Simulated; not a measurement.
# Ag7Cu2 at 2 levels of theory: results, times and hardware

Ag7Cu2 has 9 atoms, and is taken here with a charge of −1 and with spin multiplicity 3, which need not be its ground state. A run at the PBE0-D4/def2-SVP level (279 basis functions) needed 66 s, on 6 threads of an Intel Xeon at 2.7 GHz. Every run below took under five minutes.

Neighbour distances: Ag–Ag 2.77 to 2.96 Å, Ag–Cu 2.58 to 2.72 Å, Cu–Cu 2.43 Å. Single points, run with an electronic-structure code. Settings: def2-SVP (279 functions); unrestricted; no search from other starts; core potential. Each one ran with 6 threads of an Intel Xeon at 2.7 GHz.
- PBE-D4 (started from an earlier run): 33 s; energy −4309.27462 hartree
- PBE0-D4: 66 s; energy −4309.10645 hartree

No cost ratio is given, since the runs differ in settings. The highest filled level lies above zero in at least one run, where the extra charge is then held only by the finite basis.

The PBE0-D4 run was launched with `dft run in.yaml --threads 6 --pin off --events-out ev --progress --plain --max-ram 7833MiB`.

Each time is the wall time of a single run on a shared host, where other jobs can slow it. The program was a development build of December 2026, and later builds may differ in speed. The results hold for the settings shown, and need not be converged.
